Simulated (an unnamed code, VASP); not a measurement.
Co2Ge: results and run times by method

The system is a crystal of composition Co2Ge. A run at the r²SCAN level (3 atoms, 12×12×12 k mesh) took 10 min in VASP, with 1 MPI rank on an AMD EPYC 7R43 (Zen 3).

Starting cell: 3 atoms, space group Fm-3m, edges of 3.889 Å, angles of 60°, 13.86 Å³ per atom. Relaxation of cell and atoms, computed with the unnamed code. Further output: populations. Settings: plane waves to 420 eV with PAW; a 6×6×6 k mesh; spin-polarised; PBE. Result: relaxed volume 13.33 Å³/atom, no gap, net moment 0.92 μB.

Another cell: 3 atoms, space group Fm-3m, edges of 3.838 Å, angles of 60°, 13.33 Å³ per atom. Single point with populations, run with VASP 6.6.1. Settings: plane waves to 660 eV with PAW (Co, Ge_d); a 12×12×12 k mesh; spin-polarised. r²SCAN took 10 min with 1 MPI rank on an AMD EPYC 7R43 (Zen 3). Result: no gap, pressure −4.5 GPa, net moment 1.36 μB.

The time of r²SCAN includes a first step with PBE, which took 1.9 min.

Each step of the r²SCAN run was launched with:
    mpirun -np 1 vasp_std > vasp.out

Each time is the wall time of a single run on a host shared with other jobs, which makes it rough. The unnamed code was a development build of December 2026. The results hold for the settings shown, and need not be converged.
